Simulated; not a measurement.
# The cost of calculations on C18N12

C18N12 (SMILES N#Cc1nc2c3nc(C#N)c(C#N)nc3c3nc(C#N)c(C#N)nc3c2nc1C#N) has 30 atoms, and is taken here as neutral and with spin multiplicity 1. A run at the RPA@PBE/def2-TZVP level (930 basis functions) took 13 s, on one NVIDIA H100 GPU and 4 threads of an AMD EPYC 7R13 (Zen 3), building on an earlier run. Every run below took under a minute.

Neighbour distances: C–N 1.16 to 1.34 Å, C–C 1.42 to 1.46 Å. Single points, run with an electronic-structure code. Settings: no search from other starts. Each run used one NVIDIA H100 GPU and 4 threads of an AMD EPYC 7R13 (Zen 3).

| Method | Basis | Energy (hartree) | Correlation energy (hartree) | HOMO–LUMO gap (eV) | Wall time | Notes |
| --- | --- | --- | --- | --- | --- | --- |
| PBE-D4 | def2-TZVP (930 functions) | −1341.80224 | – | 2.55 | 3.7 s | density fitting; started from an earlier run |
| r²SCAN-D4 | def2-TZVP (930 functions) | −1342.57481 | – | 2.94 | 5.5 s | density fitting; started from an earlier run; also forces |
| HF | 6-31G (270 functions) | −1334.26658 | – | 9.58 | 2.0 s |  |
| B3LYP-D4 | 6-31G (270 functions) | −1342.40233 | – | 4.26 | 2.5 s |  |
| PBE0-D4 | def2-TZVP (930 functions) | −1341.76393 | – | 4.46 | 4.9 s | density fitting; started from an earlier run; also forces |
| MP2 | def2-TZVP (930 functions) | −1340.32763 | −4.97280 | – | 19 s | 30 frozen orbitals; started from an earlier run |
| RPA@PBE | def2-TZVP (930 functions) | −1342.45610 | −7.39265 | – | 13 s | 30 frozen orbitals; started from an earlier run |

No ratio to PBE-D4/def2-TZVP is drawn for the higher levels, since the runs differ in settings.

Another geometry was used too. Neighbour distances: C–N 0.95 to 1.68 Å, C–C 0.98 to 1.76 Å. The geometry need not be a minimum. Single point, computed with an electronic-structure code. Settings: 6-31G (270 functions). PBE0-DH (30 frozen orbitals) took 4.7 s on one NVIDIA H100 GPU and 4 threads of an AMD EPYC 7R13 (Zen 3). Result: energy −1338.17753 hartree.

The RPA@PBE/def2-TZVP run was launched with `dft run in.yaml --threads 4 --pin off --events-out ev --progress --plain --max-ram 46080MiB --backend cuda --devices 0, --max-vram 37GiB`.

Each time is the wall time of a single run on a shared host, where other jobs can slow it. Other jobs may have used the GPU too. The program was a development build of December 2026, and later builds may differ in speed. Unless noted, its times include a search for a lower state from other starts. Results belong to these settings; their convergence is not shown here.
